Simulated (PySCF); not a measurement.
# Timings for C7H14P: ωB97X-D and PBE0

C7H14P (SMILES C=CC[PH+](C)C(=C)C) has 22 atoms, and is taken here with a charge of +1 and with spin multiplicity 1. An NMR calculation at the PBE0/pcSseg-1 level (213 basis functions) took 19 s in PySCF, on 1 thread of an AMD EPYC 9R45 (Zen 5). Every run below took under a minute.

Neighbour distances: C–P 1.80 to 1.82 Å, C–C 1.33 to 1.50 Å, P–H 1.41 Å, C–H 1.09 to 1.10 Å. NMR calculations, run with PySCF 2.14.0 (with in-house routines). Settings: pcSseg-1 (213 functions); density fitting. Each one ran with 1 thread of an AMD EPYC 9R45 (Zen 5).

| Method | Mean C shielding (ppm) | Mean H shielding (ppm) | HOMO–LUMO gap (eV) | Wall time | Notes |
| --- | --- | --- | --- | --- | --- |
| PBE0 | 98.2 | 27.27 | 6.73 | 19 s | continuum solvent, tetrahydrofuran |
| ωB97X-D | 98.2 | 27.43 | 10.16 | 25 s |  |

No ratio is drawn from the two times, since the runs differ in settings.

Each time is the wall time of a single run on a shared host, where other jobs can slow it. The results hold for the settings shown, and need not be converged.
